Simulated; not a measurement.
# C7H6OS: results and run times by method

C7H6OS (SMILES C1=Cc2ccsc2CO1) has 15 atoms, and is taken here as neutral and with spin multiplicity 1. A run at the r²SCAN-D4/def2-SVP level (160 basis functions) finished in 3.3 s, on 4 threads of an Arm Neoverse V1. Every run below took under ten seconds.

Neighbour distances: C–S 1.72 to 1.73 Å, C–O 1.35 to 1.43 Å, C–C 1.33 to 1.49 Å, C–H 1.07 to 1.10 Å. Single points, computed with an electronic-structure code. Each one ran with 4 threads of an Arm Neoverse V1.

| Method | Basis | Energy (hartree) | Wall time | Notes |
| --- | --- | --- | --- | --- |
| r²SCAN-D4 | def2-SVP (160 functions) | −743.13589 | 3.3 s | no search from other starts |
| HF | STO-3G (55 functions) | −732.31028 | 0.83 s |  |

No cost ratio is given, since the runs differ in settings.

The r²SCAN-D4/def2-SVP run was launched with `dft run input.yaml --threads 4 --pin off --max-ram 7830MiB --events-out events.jsonl --progress --plain --runs-dir runs`.

Each time is the wall time of a single run on a shared host, where other jobs can slow it. The times of the program are those of a development build of December 2026. Unless noted, its times include a search for a lower state from other starts. The results hold for the settings shown, and need not be converged.
